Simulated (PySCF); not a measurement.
The cost of calculations on CH7AlN2O

CH7AlN2O (SMILES C[O][Al]([NH2])[NH2]) has 12 atoms, and is taken here as neutral and with spin multiplicity 1. A run at the CCSD/def2-SVP level (109 basis functions) finished in 61 s in PySCF, on 1 thread of an Intel Xeon at 2.5 GHz (Skylake/Cascade Lake).

Neighbour distances include: Al–O 1.69 Å, Al–N 1.76 to 1.77 Å, C–O 1.39 Å, N–H 1.01 Å. Single points, computed with PySCF 2.14.0.

Method  Basis                      Energy (hartree)  Correlation energy (hartree)  HOMO–LUMO gap (eV)  Dipole (D)  Wall time  Hardware                                                Notes
PBE     6-311+G** (160 functions)  −469.25949        –                             4.50                1.23        2.7 min    1 thread, Intel Xeon at 2.5 GHz (Skylake/Cascade Lake)  also forces
HF      6-311+G** (160 functions)  −467.82140        –                             11.82               1.33        11 s       1 thread, Arm Neoverse N1
B3LYP   6-311+G** (160 functions)  −469.70387        –                             6.08                1.26        3.2 min    1 thread, Intel Xeon at 2.5 GHz (Skylake/Cascade Lake)  also forces
PBE0    def2-SVP (109 functions)   −468.96758        –                             7.11                1.35        86 s       1 thread, Intel Xeon at 2.5 GHz (Skylake/Cascade Lake)  also forces
MP2     pcseg-1 (109 functions)    −468.39709        −0.73256                      –                   –           74 s       1 thread, Intel Xeon at 2.5 GHz (Skylake/Cascade Lake)  9 frozen orbitals; also forces
CCSD    def2-SVP (109 functions)   −468.26921        −0.77283                      –                   –           61 s       1 thread, Intel Xeon at 2.5 GHz (Skylake/Cascade Lake)  9 frozen orbitals

With matching settings and hardware, B3LYP/6-311+G** took about 1.2 times as long as PBE/6-311+G**. No ratio to PBE/6-311+G** is drawn for PBE0/def2-SVP, MP2/pcseg-1 or CCSD/def2-SVP, since the runs differ in settings.

The CCSD/def2-SVP run was launched with:
    OMP_NUM_THREADS=1 python run.py

Each time is the wall time of a single run on a host shared with other jobs, which makes it rough. The results hold for the settings shown, and need not be converged.
